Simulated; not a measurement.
What PBE and CCSD(T) cost for CH3NSe

CH3NSe has 6 atoms, and is taken here as neutral and with spin multiplicity 1. A run at the CCSD(T)/def2-TZVPP level (152 basis functions) needed 57 s, on 2 threads of an Arm Neoverse N1. Every run below took under a minute.

Neighbour distances include: N–Se 1.90 Å, C–N 1.28 Å, Se–H 1.47 Å, N–H 1.02 Å. Single points, run with an electronic-structure code. Settings: def2-TZVPP (152 functions). Hardware for each run: 2 threads of an Arm Neoverse N1.

Method     Energy (hartree)  Correlation energy (hartree)  HOMO–LUMO gap (eV)  Wall time  Notes
PBE-D4     −2495.67153       –                             –                   2.6 s
r²SCAN-D4  −2496.07430       –                             –                   5.5 s
B3LYP-D4   −2496.18903       –                             –                   3.6 s
PBE0-D4    −2495.74655       –                             4.85                3.7 s
ωB97M-V    −2495.96799       –                             –                   12 s
CCSD(T)    −2494.51375       −0.67958                      –                   57 s       11 frozen orbitals

With matching settings and hardware, r²SCAN-D4 took about 2.2 times as long as PBE-D4, ωB97M-V about 4.5 times and CCSD(T) about 22 times.

The CCSD(T) run was launched with:
    dft run in.yaml --threads 2 --pin off --events-out ev --progress --plain --max-ram 4352MiB

Each time is the wall time of a single run on a shared host, where other jobs can slow it. The program was a development build of December 2026, and later builds may differ in speed. Unless noted, its times include a search for a lower state from other starts. Results belong to these settings; their convergence is not shown here.
